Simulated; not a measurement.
# The cost of calculations on C4H6BrFO

C4H6BrFO (SMILES FC1(Br)CCOC1) has 13 atoms, and is taken here as neutral and with spin multiplicity 1. A run at the CCSD(T)/def2-SVP level (146 basis functions) needed 12 s, on 4 threads of an AMD EPYC 9R45 (Zen 5). Every run below took under a minute.

Neighbour distances include: C–Br 1.97 Å, C–F 1.37 Å, C–O 1.42 to 1.43 Å, C–C 1.52 to 1.53 Å. Single points, computed with an electronic-structure code. Hardware for each run: 4 threads of an AMD EPYC 9R45 (Zen 5).

| Method | Basis | Energy (hartree) | Correlation energy (hartree) | Wall time | Notes |
| --- | --- | --- | --- | --- | --- |
| MP2 | def2-TZVPP (318 functions) | −2903.22102 | −1.42579 | 3.3 s | 15 frozen orbitals |
| CCSD(T) | def2-SVP (146 functions) | −2902.31327 | −1.22292 | 12 s | 15 frozen orbitals |

No ratio is drawn from the two times, since the runs differ in settings.

Another geometry was used too. Neighbour distances include: C–Br 1.96 Å, C–F 1.36 Å, C–O 1.40 to 1.41 Å, C–C 1.53 to 1.54 Å. Single point, run with an electronic-structure code. Settings: def2-SVP (146 functions); no search from other starts. r²SCAN-D4 took 0.70 s on 4 threads of an AMD EPYC 9R45 (Zen 5). Result: energy −2904.50103 hartree.

The CCSD(T)/def2-SVP run was launched with `dft run input.yaml --threads 4 --pin off --max-ram 7830MiB --events-out events.jsonl --progress --plain --runs-dir runs`.

Times are wall-clock times, each measured once on a shared host, where other jobs can slow it. The program was a development build of December 2026, and later builds may differ in speed. Unless noted, its times include a search for a lower state from other starts. The results hold for the settings shown, and need not be converged.
